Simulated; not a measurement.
# GeHBr2 at 12 levels of theory: results, times and hardware

GeHBr2 has 4 atoms, and is taken here with a charge of +1 and with spin multiplicity 1. A run at the CCSDT(Q)/cc-pVDZ level (86 basis functions) needed 6.5 s, on one NVIDIA H100 GPU and 2 threads of an AMD EPYC 7R13 (Zen 3). Every run below took under a minute.

Neighbour distances: Ge–Br 2.31 Å, Ge–H 1.56 Å. Single points, computed with an electronic-structure code. Settings: cc-pVDZ (86 functions).

| Method | Energy (hartree) | Correlation energy (hartree) | HOMO–LUMO gap (eV) | Wall time | Hardware | Notes |
| --- | --- | --- | --- | --- | --- | --- |
| PBE | −7224.47447 | – | 1.36 | 4.6 s | 1 thread, AMD EPYC 7R13 (Zen 3) |  |
| revPBE | −7224.96200 | – | – | 4.6 s | 1 thread, AMD EPYC 7R13 (Zen 3) |  |
| r²SCAN | −7225.51139 | – | – | 4.4 s | 1 thread, AMD EPYC 7R13 (Zen 3) |  |
| HF | −7220.42294 | – | – | 9.0 s | 1 thread, AMD EPYC 7R13 (Zen 3) | unrestricted |
| B3LYP | −7225.65418 | – | – | 3.6 s | 1 thread, AMD EPYC 7R13 (Zen 3) |  |
| PBE0 | −7224.69461 | – | 3.19 | 3.6 s | 1 thread, AMD EPYC 7R13 (Zen 3) |  |
| ωB97M-V | −7225.14416 | – | 7.20 | 13 s | 1 thread, AMD EPYC 7R13 (Zen 3) |  |
| B2PLYP | −7224.27019 | – | – | 5.5 s | 1 thread, AMD EPYC 7R13 (Zen 3) | 42 frozen orbitals |
| RPA@PBE | −7220.90291 | −0.53363 | – | 7.0 s | 1 thread, AMD EPYC 7R13 (Zen 3) | 42 frozen orbitals |
| CCSD(T) | −7220.77566 | −0.35272 | – | 5.5 s | 1 thread, AMD EPYC 7R13 (Zen 3) | 42 frozen orbitals |
| BCCD(T) | −7220.77569 | −0.35275 | – | 4.3 s | 1 thread, AMD EPYC 7R13 (Zen 3) | 42 frozen orbitals |
| CCSDT(Q) | −7220.77829 | −0.35535 | – | 6.5 s | 1 × NVIDIA H100 + 2 threads, AMD EPYC 7R13 (Zen 3) | 42 frozen orbitals |

With matching settings and hardware, B2PLYP took about 1.2 times as long as PBE, RPA@PBE about 1.5 times and BCCD(T) about as long. No ratio to PBE is drawn for CCSD(T) or CCSDT(Q), because of different hardware or possibly different loads on the hosts. CCSDT(Q) lies 2.63 millihartree below CCSD(T).

The CCSDT(Q) run was launched with `dft run in.yaml --threads 2 --pin off --events-out ev --progress --plain --max-ram 15360MiB --backend cuda --devices 0, --max-vram 18GiB`.

Each time is the wall time of a single run on a host shared with other jobs, which makes it rough. Other jobs may have used the GPU too. The times of the program are those of a development build of December 2026. Unless noted, its times include a search for a lower state from other starts. Results belong to these settings; their convergence is not shown here.
